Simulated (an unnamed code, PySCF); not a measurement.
# Timings for C4H6FNO: r²SCAN and more

C4H6FNO (SMILES C=C(F)C(=O)NC) has 13 atoms, and is taken here as neutral and with spin multiplicity 1.

Neighbour distances include: C–F 1.36 Å, C–O 1.22 Å, C–N 1.35 to 1.44 Å, C–C 1.32 to 1.49 Å. Single points, run with the unnamed code. Each one ran with 2 threads of an Arm Neoverse V2.
- r²SCAN-D4 (def2-SVP, 128 functions; no search from other starts): 2.0 s; energy −385.35592 hartree
- HF (STO-3G, 41 functions): 0.18 s; energy −378.66817 hartree

No cost ratio is given, since the runs differ in settings.

Another geometry was used too. Neighbour distances include: C–F 1.36 Å, C–O 1.21 Å, C–N 1.35 to 1.44 Å, C–C 1.32 to 1.50 Å. NMR calculation, computed with PySCF 2.14.0 (with in-house routines). Settings: pcSseg-1 (149 functions); density fitting; PBE0. Result: mean C shielding 70.0 ppm, mean H shielding 27.61 ppm, HOMO–LUMO gap 6.81 eV.

The r²SCAN-D4/def2-SVP run was launched with `dft run input.yaml --threads 2 --pin off --max-ram 4350MiB --events-out events.jsonl --progress --plain --runs-dir runs`.

Times are wall-clock times, each measured once on a shared host, where other jobs can slow it. The unnamed code was a development build of December 2026, and later builds may differ in speed. Unless noted, its times include a search for a lower state from other starts. The results hold for the settings shown, and need not be converged.
